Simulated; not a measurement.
# What PBEsol and r²SCAN cost for Hf31FeO64

The system is a supercell of composition Hf31FeO64 with a charge of +1 per cell. A run at the r²SCAN level (96 atoms, 1×1×1 shifted k mesh) took 9.9 s, on one NVIDIA GB200 GPU and 8 threads of an Arm Neoverse V2.

Cell: 96 atoms, edges of 10.457, 10.035 and 10.083 Å, angles of 90°, 11.02 Å³ per atom. Single point with forces, populations and analysis of states, run with an electronic-structure code. Settings: plane waves to 500 eV with PAW; a 1×1×1 shifted k mesh; spin-polarised; symmetry off. r²SCAN took 9.9 s on one NVIDIA GB200 GPU and 8 threads of an Arm Neoverse V2. Result: gap 1.38 eV, net moment 3.00 μB.

Starting cell: 96 atoms, edges of 10.457, 10.035 and 10.083 Å, angles of 90°, 11.02 Å³ per atom. Its atoms' positions may differ from those above. Relaxation of the atoms, computed with an electronic-structure code. Further output: populations. Settings: plane waves to 420 eV with PAW; a 1×1×1 shifted k mesh; spin-polarised; symmetry off. PBEsol took 12 s on one NVIDIA GB200 GPU and 8 threads of an Arm Neoverse V2. Result: gap 0.90 eV, net moment 3.00 μB.

The r²SCAN run was launched with `dft run in.yaml --threads 8 --pin off --max-ram 118750MiB --runs-dir r --events-out ev --progress --plain --backend cuda --devices 0, --max-vram 170GiB`.

Each time is the wall time of a single run on a host shared with other jobs, which makes it rough. Other jobs may have used the GPU too. The times of the program are those of a development build of December 2026. With spin, its times can include a search for a lower state. Gaps lie between the cell's highest filled and lowest empty level on the k mesh. Results belong to these settings; their convergence is not shown here.
